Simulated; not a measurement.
# What HF and r²SCAN cost for GeSi2NH3

GeSi2NH3 has 7 atoms, and is taken here as neutral and with spin multiplicity 1. A run at the r²SCAN-D4/def2-SVP level (97 basis functions) took 6.0 s, on 1 thread of an Arm Neoverse N1. Every run below took under ten seconds.

Neighbour distances: Ge–N 1.66 Å, Si–Si 2.29 Å, Si–N 1.71 Å, Si–H 1.47 to 1.48 Å. Single points, computed with an electronic-structure code. Each run used 1 thread of an Arm Neoverse N1.

| Method | Basis | Energy (hartree) | HOMO–LUMO gap (eV) | Wall time | Notes |
| --- | --- | --- | --- | --- | --- |
| r²SCAN-D4 | def2-SVP (97 functions) | −2711.92275 | 1.38 | 6.0 s | no search from other starts |
| HF | STO-3G (44 functions) | −2678.39725 | – | 0.69 s |  |

No ratio is drawn from the two times, since the runs differ in settings.

The r²SCAN-D4/def2-SVP run was launched with `dft run input.yaml --threads 1 --pin off --max-ram 2610MiB --events-out events.jsonl --progress --plain --runs-dir runs`.

Each time is the wall time of a single run on a shared host, where other jobs can slow it. The times of the program are those of a development build of December 2026. Unless noted, its times include a search for a lower state from other starts. Results belong to these settings; their convergence is not shown here.
